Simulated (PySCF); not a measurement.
# Timings for CH5AlF3N: HCTH407 and PBE0

CH5AlF3N (SMILES [NH3+][AlH2-][C](F)(F)F) has 11 atoms, and is taken here as neutral and with spin multiplicity 1. An NMR calculation at the PBE0/pcSseg-1 level (134 basis functions) needed 15 s in PySCF, on 1 thread of an Arm Neoverse V1. Every run below took under a minute.

Neighbour distances include: Al–N 2.04 Å, Al–C 2.07 Å, C–F 1.34 to 1.43 Å, Al–H 1.54 Å. NMR calculations with field gradients, computed with PySCF 2.14.0 (with in-house routines). Settings: density fitting.

| Method | Basis | Mean C shielding (ppm) | Mean H shielding (ppm) | HOMO–LUMO gap (eV) | Wall time | Hardware | Notes |
| --- | --- | --- | --- | --- | --- | --- | --- |
| HCTH407 | def2-SVP (113 functions) | 43.8 | 28.76 | 5.03 | 6.9 s | 1 thread, AMD EPYC 9R45 (Zen 5) |  |
| PBE0 | pcSseg-1 (134 functions) | 33.4 | 28.48 | 7.20 | 15 s | 1 thread, Arm Neoverse V1 | also fields on a grid |

No cost ratio is given, since the runs differ in hardware and settings.

Times are wall-clock times, each measured once on a host shared with other jobs, which makes it rough. The results hold for the settings shown, and need not be converged.
